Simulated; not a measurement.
# CH2CaNaS at 2 levels of theory: results, times and hardware

CH2CaNaS has 6 atoms, and is taken here with a charge of −1 and with spin multiplicity 1. A run at the r²SCAN-D4/def2-SVPD level (108 basis functions) finished in 3.0 s, on 2 threads of an Arm Neoverse V2. Every run below took under ten seconds.

Neighbour distances: Ca–C 2.56 Å, C–S 1.60 Å, Na–H 1.61 to 2.42 Å. No bond of normal length joins CCaS and NaH2, which come within 2.76 Å. Single points, run with an electronic-structure code. Each one ran with 2 threads of an Arm Neoverse V2.

| Method | Basis | Energy (hartree) | Wall time | Notes |
| --- | --- | --- | --- | --- |
| r²SCAN-D4 | def2-SVPD (108 functions) | −1276.85278 | 3.0 s | no search from other starts |
| HF | STO-3G (38 functions) | −1261.12116 | 0.18 s |  |

No ratio is drawn from the two times, since the runs differ in settings.

The r²SCAN-D4/def2-SVPD run was launched with `dft run input.yaml --threads 2 --pin off --max-ram 4350MiB --events-out events.jsonl --progress --plain --runs-dir runs`.

Times are wall-clock times, each measured once on a host shared with other jobs, which makes it rough. The program was a development build of December 2026, and later builds may differ in speed. Unless noted, its times include a search for a lower state from other starts. The results hold for the settings shown, and need not be converged.
